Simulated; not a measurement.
# What PBE and CCSD(T) cost for CH3BF

CH3BF has 6 atoms, and is taken here with a charge of +1 and with spin multiplicity 1. A run at the CCSD(T)/def2-TZVPP level (135 basis functions) finished in 15 s, on 2 threads of an Arm Neoverse N1. Every run below took under a minute.

Neighbour distances include: C–F 1.54 Å, B–C 1.41 Å, F–H 0.95 Å, C–H 1.08 Å. Single points, run with an electronic-structure code. Settings: def2-TZVPP (135 functions). Hardware for each run: 2 threads of an Arm Neoverse N1.
- PBE-D4: 1.6 s; energy −164.00320 hartree
- r²SCAN-D4: 3.1 s; energy −164.10758 hartree
- B3LYP-D4: 1.9 s; energy −164.20805 hartree
- PBE0-D4: 1.8 s; energy −164.01190 hartree, HOMO–LUMO gap 4.34 eV
- ωB97M-V: 7.0 s; energy −164.13932 hartree
- CCSD(T) (3 frozen orbitals): 15 s; energy −163.89024 hartree, correlation energy −0.52836 hartree

With matching settings and hardware, r²SCAN-D4 took about 2.0 times as long as PBE-D4, ωB97M-V about 4.5 times and CCSD(T) about 9.6 times.

The CCSD(T) run was launched with `dft run in.yaml --threads 2 --pin off --events-out ev --progress --plain --max-ram 4352MiB`.

Times are wall-clock times, each measured once on a shared host, where other jobs can slow it. The program was a development build of December 2026, and later builds may differ in speed. Unless noted, its times include a search for a lower state from other starts. Results belong to these settings; their convergence is not shown here.
